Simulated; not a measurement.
# MnBi2O6 at 2 levels of theory: results, times and hardware

The system is a crystal of composition MnBi2O6. A run at the r²SCAN level (9 atoms, 4×4×4 k mesh) took 24 s, on 1 thread of an AMD EPYC 7R43 (Zen 3).

Cell: 9 atoms, space group P-31m, edges of 5.399, 5.399 and 4.835 Å, angles of 90°, 90° and 120°, 13.56 Å³ per atom. Single point with forces, stress and fields on a grid, run with an electronic-structure code. Settings: plane waves to 500 eV with PAW; a 4×4×4 k mesh; no spin polarisation. r²SCAN took 24 s on 1 thread of an AMD EPYC 7R43 (Zen 3). Result: no gap, pressure 1.3 GPa, largest force 2.085 eV/Å.

The forces show that the atoms are well away from equilibrium.

Another cell: 9 atoms, space group P-31m, edges of 5.359, 5.359 and 4.799 Å, angles of 90°, 90° and 120°, 13.26 Å³ per atom. Single point with forces and stress, run with an electronic-structure code. Settings: plane waves to 420 eV with PAW; a 4×4×4 k mesh; no spin polarisation. PBE took 2.5 s on 1 thread of an Intel Xeon 6975P-C (Granite Rapids). Result: no gap, pressure 11.8 GPa, largest force 3.033 eV/Å.

The forces show that the atoms are well away from equilibrium.

The r²SCAN run was launched with `dft run input.yaml --threads 1 --pin off --max-ram 2560MiB --backend cpu --events-out ev --progress --plain --runs-dir out`.

Times are wall-clock times, each measured once on a shared host, where other jobs can slow it. The times of the program are those of a development build of December 2026. The results hold for the settings shown, and need not be converged.
